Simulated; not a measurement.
# Timings for ScAg4: PBE and r²SCAN

The system is a crystal of composition ScAg4. A run at the r²SCAN level (5 atoms, 10×10×10 k mesh) finished in 3.3 min, on 1 thread of an Intel Xeon Platinum 8488C (Sapphire Rapids).

Cell: 5 atoms, space group I4/m, edges of 5.138 Å, angles of 99.2°, 99.2° and 132.8°, 18.25 Å³ per atom. Single points with forces, stress, bands on a path, DOS, Bader charges, populations and fields on a grid, computed with an electronic-structure code. Settings: a 10×10×10 k mesh; no spin polarisation. Each one ran with 1 thread of an Intel Xeon Platinum 8488C (Sapphire Rapids).

| Method | Basis | Gap (eV) | Pressure (GPa) | Largest force (eV/Å) | Wall time |
| --- | --- | --- | --- | --- | --- |
| PBE | PAW, 420 eV | none | 0.0 | 0.001 | 2.0 min |
| r²SCAN | PAW, 500 eV | none | −2.7 | 0.017 | 3.3 min |

No ratio is drawn from the two times, since the runs differ in settings.

The r²SCAN run was launched with `dft run input.yaml --threads 1 --pin off --max-ram 2560MiB --backend cpu --events-out ev --progress --plain --runs-dir out`.

Times are wall-clock times, each measured once on a host shared with other jobs, which makes it rough. The times of the program are those of a development build of December 2026. The results hold for the settings shown, and need not be converged.
